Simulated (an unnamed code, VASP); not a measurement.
# Timings for InGaP2: PBE, HSE06 and more

The system is a crystal of composition InGaP2. A run at the HSE06 level (8 atoms, 4×2×4 k mesh) needed 2.7 min in the unnamed code, on 4 threads of an Arm Neoverse V1.

Cell: 8 atoms, space group Pmn2_1, edges of 4.005, 8.050 and 5.674 Å, angles of 90°, 22.86 Å³ per atom. Single points with forces, stress and bands on a path, computed with the unnamed code. Settings: no spin polarisation. Each run used 4 threads of an Arm Neoverse V1.

| Method | Basis | k mesh | Gap (eV) | Pressure (GPa) | Largest force (eV/Å) | Wall time |
| --- | --- | --- | --- | --- | --- | --- |
| PBE | PAW, 420 eV | 6×4×4 | 0.99 | 2.0 | 0.032 | 24 s |
| r²SCAN | PAW, 500 eV | 6×4×4 | 1.46 | 0.0 | 0.002 | 19 s |
| HSE06 | PAW, 420 eV | 4×2×4 | 1.86 | 0.2 | 0.084 | 2.7 min |
| PBE0 | PAW, 420 eV | 4×2×4 | 2.50 | 0.0 | 0.085 | 2.7 min |

No ratio to PBE is drawn for r²SCAN, HSE06 or PBE0, since the runs differ in settings.

The cell is the same as above. Single points with forces and stress, run with VASP 6.6.1. Settings: no spin polarisation.

| Method | Basis | k mesh | Gap (eV) | Pressure (GPa) | Largest force (eV/Å) | Notes |
| --- | --- | --- | --- | --- | --- | --- |
| PBE | PAW (Ga_d, In_d, P), 500 eV | 6×4×4 | 0.98 | 2.0 | 0.033 |  |
| r²SCAN | PAW (Ga_d, In_d, P), 550 eV | 6×4×4 | 1.45 | −0.1 | 0.008 |  |
| HSE06 | PAW (Ga_d, In_d, P), 400 eV | 4×2×4 | 1.85 | 0.0 | 0.076 | also fields on a grid |

Starting cell: 8 atoms, space group Pmn2_1, edges of 4.045, 8.122 and 5.726 Å, angles of 90°, 23.52 Å³ per atom. Relaxation of cell and atoms, computed with the unnamed code. Further output: fields on a grid. Settings: plane waves to 500 eV with PAW; a 6×4×4 k mesh; no spin polarisation. r²SCAN took 77 s on 4 threads of an Arm Neoverse V1. Result: relaxed volume 22.86 Å³/atom, gap 1.46 eV.

The HSE06 (unnamed code) run was launched with `dft run input.yaml --threads 4 --pin off --max-ram 6451MiB --backend cpu --events-out ev --progress --plain --runs-dir out`.

Times are wall-clock times, each measured once on a host shared with other jobs, which makes it rough. The unnamed code was a development build of December 2026, and later builds may differ in speed. Gaps are read on the k mesh, which can miss the band edges. The results hold for the settings shown, and need not be converged.
